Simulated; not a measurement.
# How long does PBE0 take for CIr?

CIr has 2 atoms, and is taken here with a charge of +1 and with spin multiplicity 3, which need not be its ground state. A run at the PBE0-D4/def2-SVP level (46 basis functions) took 0.83 s, on 2 threads of an Arm Neoverse V2.

Neighbour distances: Ir–C 1.66 Å. Single points, run with an electronic-structure code. Settings: unrestricted; core potential. Each run used 2 threads of an Arm Neoverse V2.

| Method | Basis | Energy (hartree) | Wall time | Notes |
| --- | --- | --- | --- | --- |
| LDA | def2-TZVPP | −141.48761 | 1.9 s |  |
| PBE-D4 | def2-TZVPP | −142.01462 | 3.8 s |  |
| r²SCAN-D4 | def2-TZVPP | −142.03793 | 5.0 s |  |
| B3LYP-D4 | def2-TZVPP | −142.04502 | 1.4 s |  |
| PBE0-D4 | def2-SVP (46 functions) | −141.89141 | 0.83 s |  |
| ωB97M-V | def2-TZVPP | −141.89532 | 4.1 s |  |
| B2PLYP | def2-TZVPP | −141.85312 | 3.0 s | 1 frozen orbital |

No ratio to PBE-D4/def2-TZVPP is drawn for the higher levels, because of different settings or searches for a lower state.

The PBE0-D4/def2-SVP run was launched with `dft run input.yaml --threads 2 --pin off --max-ram 5120MiB --backend cpu --events-out ev --progress --plain --runs-dir out`.

Each time is the wall time of a single run on a shared host, where other jobs can slow it. The program was a development build of December 2026, and later builds may differ in speed. Unless noted, its times include a search for a lower state from other starts. Results belong to these settings; their convergence is not shown here.
